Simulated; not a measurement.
CH5ClSi2 at 2 levels of theory: results, times and hardware

CH5ClSi2 (SMILES [SiH2+]C[SiH]Cl) has 9 atoms, and is taken here with a charge of +1 and with spin multiplicity 2. A run at the r²SCAN-D4/def2-SVP level (93 basis functions) finished in 1.7 s, on 2 threads of an Intel Xeon 6975P-C (Granite Rapids). Every run below took under ten seconds.

Neighbour distances: Si–Cl 1.97 Å, Si–C 1.90 to 1.91 Å, Si–H 1.44 to 1.45 Å, C–H 1.09 Å. Single points, computed with an electronic-structure code. Settings: unrestricted. Each one ran with 2 threads of an Intel Xeon 6975P-C (Granite Rapids).

Method     Basis                    Energy (hartree)  Wall time  Notes
r²SCAN-D4  def2-SVP (93 functions)  −1079.53795       1.7 s      no search from other starts
HF         STO-3G (37 functions)    −1065.88839       0.26 s

No ratio is drawn from the two times, since the runs differ in settings.

The r²SCAN-D4/def2-SVP run was launched with:
    dft run input.yaml --threads 2 --pin off --max-ram 4350MiB --events-out events.jsonl --progress --plain --runs-dir runs

Each time is the wall time of a single run on a host shared with other jobs, which makes it rough. The program was a development build of December 2026, and later builds may differ in speed. Unless noted, its times include a search for a lower state from other starts. Results belong to these settings; their convergence is not shown here.
